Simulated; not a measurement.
NbSF3: results and run times by method

NbSF3 has 5 atoms, and is taken here with a charge of +1 and with spin multiplicity 2. A run at the CCSD(T)/def2-SVP level (91 basis functions) took 7.1 min, on 1 thread of an Arm Neoverse V2. Every run below took under ten minutes.

Neighbour distances: Nb–S 2.13 Å, Nb–F 1.85 Å. Single points, run with an electronic-structure code. Settings: def2-SVP (91 functions); unrestricted; core potential. Each one ran with 1 thread of an Arm Neoverse V2.

Method   Energy (hartree)  Correlation energy (hartree)  Wall time  Notes
BLYP     −754.18810        –                             89 s
PBE      −753.79809        –                             98 s
HF       −751.69218        –                             64 s
MP2      −752.68579        −0.99361                      88 s       8 frozen orbitals
CCSD(T)  −752.71473        −1.02255                      7.1 min    8 frozen orbitals

No ratio to PBE is drawn for MP2 or CCSD(T), because of different settings or searches for a lower state. MP2 gives 97 % of the correlation energy of CCSD(T).

Another geometry was used too. Neighbour distances: Nb–S 2.15 Å, Nb–F 1.86 Å. Single points, run with an electronic-structure code. Settings: def2-TZVP (170 functions); unrestricted; no search from other starts; core potential; started from an earlier run. Each run used 2 threads of an Arm Neoverse V2.

Method     Energy (hartree)  Wall time
PBE-D4     −754.32269        11 s
r²SCAN-D4  −754.62147        68 s
PBE0-D4    −754.28423        73 s

No ratio to PBE-D4 is drawn for r²SCAN-D4 or PBE0-D4, because of a start from an earlier run.

The CCSD(T)/def2-SVP run was launched with:
    dft run molecule.yaml --threads 1 --pin off --max-ram 2610MiB --events-out events.jsonl --progress --plain --runs-dir runs

Each time is the wall time of a single run on a shared host, where other jobs can slow it. The times of the program are those of a development build of December 2026. Unless noted, its times include a search for a lower state from other starts. The results hold for the settings shown, and need not be converged.
